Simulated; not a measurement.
# BGeH2OF: results and run times by method

BGeH2OF (SMILES FB[O][GeH]) has 6 atoms, and is taken here as neutral and with spin multiplicity 3, which need not be its ground state. A run at the PBE0/def2-TZVPD level (189 basis functions) took 7.8 s, on 1 thread of an Intel Xeon 6975P-C (Granite Rapids). Every run below took under ten seconds.

Neighbour distances include: Ge–O 1.79 Å, B–F 1.33 Å, B–O 1.34 Å, Ge–H 1.60 Å. Single point, run with an electronic-structure code. Settings: def2-TZVPD (189 functions); unrestricted. PBE0 took 7.8 s on 1 thread of an Intel Xeon 6975P-C (Granite Rapids). Result: energy −2277.75590 hartree.

Another geometry was used too. Neighbour distances include: Ge–O 1.74 Å, B–F 1.33 Å, B–O 1.32 Å, Ge–H 1.66 Å. Single point, computed with an electronic-structure code. Settings: def2-SVP (84 functions); unrestricted; no search from other starts. r²SCAN-D4 took 3.6 s on 1 thread of an Intel Xeon 6975P-C (Granite Rapids). Result: energy −2277.62161 hartree.

The PBE0/def2-TZVPD run was launched with `dft run input.yaml --threads 1 --pin off --max-ram 2610MiB --events-out events.jsonl --progress --plain --runs-dir runs`.

Times are wall-clock times, each measured once on a host shared with other jobs, which makes it rough. The program was a development build of December 2026, and later builds may differ in speed. Unless noted, its times include a search for a lower state from other starts. The results hold for the settings shown, and need not be converged.
